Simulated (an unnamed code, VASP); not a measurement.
# Timings for MgLuRh2: r²SCAN

The system is a crystal of composition MgLuRh2. A relaxation of cell and atoms at the r²SCAN level (4 atoms, 12×12×12 k mesh) finished in 2.4 min in the unnamed code, on 1 thread of an Arm Neoverse V2.

Starting cell: 4 atoms, space group Fm-3m, edges of 4.596 Å, angles of 60°, 17.16 Å³ per atom. Relaxation of cell and atoms, computed with the unnamed code. Settings: plane waves to 500 eV with PAW; a 12×12×12 k mesh; no spin polarisation. r²SCAN took 2.4 min on 1 thread of an Arm Neoverse V2. Result: relaxed volume 16.69 Å³/atom, no gap.

The cell is the same as at the start above. Single point with fields on a grid, computed with VASP 6.6.1. Settings: plane waves to 600 eV with PAW (Lu, Mg, Rh_pv); a 6×6×6 k mesh; no spin polarisation; PBE. Result: no gap, pressure −0.1 GPa.

The r²SCAN run was launched with `dft run input.yaml --threads 1 --pin off --max-ram 2560MiB --backend cpu --events-out ev --progress --plain --runs-dir out`.

Each time is the wall time of a single run on a shared host, where other jobs can slow it. The unnamed code was a development build of December 2026, and later builds may differ in speed. The results hold for the settings shown, and need not be converged.
